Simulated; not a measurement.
# C3H3NO: results and run times by method

C3H3NO has 8 atoms, and is taken here with a charge of +1 and with spin multiplicity 2. A run at the CCSD(T)/def2-TZVPP level (197 basis functions) finished in 2.7 min, on 4 threads of an Arm Neoverse V2. Every run below took under five minutes.

Neighbour distances include: N–O 1.37 Å, C–O 1.33 Å, C–N 1.30 Å, C–C 1.35 to 1.42 Å. Single points, computed with an electronic-structure code. Settings: unrestricted. Hardware for each run: 4 threads of an Arm Neoverse V2.

| Method | Basis | Energy (hartree) | Correlation energy (hartree) | Wall time | Notes |
| --- | --- | --- | --- | --- | --- |
| PBE-D4 | def2-TZVPP (197 functions) | −245.48513 | – | 3.5 s |  |
| r²SCAN-D4 | def2-TZVPP (197 functions) | −245.63322 | – | 7.5 s |  |
| B3LYP-D4 | def2-TZVPP (197 functions) | −245.76858 | – | 3.7 s |  |
| PBE0-D4 | def2-TZVPP (197 functions) | −245.48617 | – | 3.7 s |  |
| ωB97M-V | def2-TZVPP (197 functions) | −245.68041 | – | 13 s |  |
| B2PLYP | def2-TZVPP (197 functions) | −245.56818 | – | 5.5 s | 5 frozen orbitals |
| MP2 | def2-QZVPP (375 functions) | −245.25896 | −0.87909 | 26 s | 5 frozen orbitals |
| CCSD(T) | def2-TZVPP (197 functions) | −245.26844 | −0.89925 | 2.7 min | 5 frozen orbitals |

No ratio to PBE-D4/def2-TZVPP is drawn for the higher levels, because of different settings or searches for a lower state. ⟨S²⟩ of the unrestricted determinant reaches 0.95, against 0.75 for a pure spin state.

The CCSD(T)/def2-TZVPP run was launched with `dft run in.yaml --threads 4 --pin off --events-out ev --progress --plain --max-ram 10444MiB`.

Each time is the wall time of a single run on a shared host, where other jobs can slow it. The program was a development build of December 2026, and later builds may differ in speed. Unless noted, its times include a search for a lower state from other starts. The results hold for the settings shown, and need not be converged.
